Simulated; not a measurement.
# CH3BFSn at 2 levels of theory: results, times and hardware

CH3BFSn (SMILES BF.[CH][Sn]) has 7 atoms, and is taken here as neutral and with spin multiplicity 2. A run at the r²SCAN-D4/def2-SVP level (83 basis functions) needed 5.1 s, on 2 threads of an Arm Neoverse V2.

Neighbour distances: Sn–C 1.98 Å, B–F 1.31 Å, C–H 1.08 Å, B–H 1.18 Å. No bond of normal length joins CHSn and BH2F, which come within 2.98 Å. Single points, computed with an electronic-structure code. Settings: unrestricted. Hardware for each run: 2 threads of an Arm Neoverse V2.
- r²SCAN-D4 (def2-SVP, 83 functions; no search from other starts; core potential): 5.1 s; energy −378.66051 hartree
- HF (STO-3G, 45 functions): 2.6 s; energy −6124.75130 hartree

No ratio is drawn from the two times, since the runs differ in settings. ⟨S²⟩ of the unrestricted determinant reaches 1.56, against 0.75 for a pure spin state.

The r²SCAN-D4/def2-SVP run was launched with `dft run input.yaml --threads 2 --pin off --max-ram 4350MiB --events-out events.jsonl --progress --plain --runs-dir runs`.

Each time is the wall time of a single run on a shared host, where other jobs can slow it. The times of the program are those of a development build of December 2026. Unless noted, its times include a search for a lower state from other starts. The results hold for the settings shown, and need not be converged.
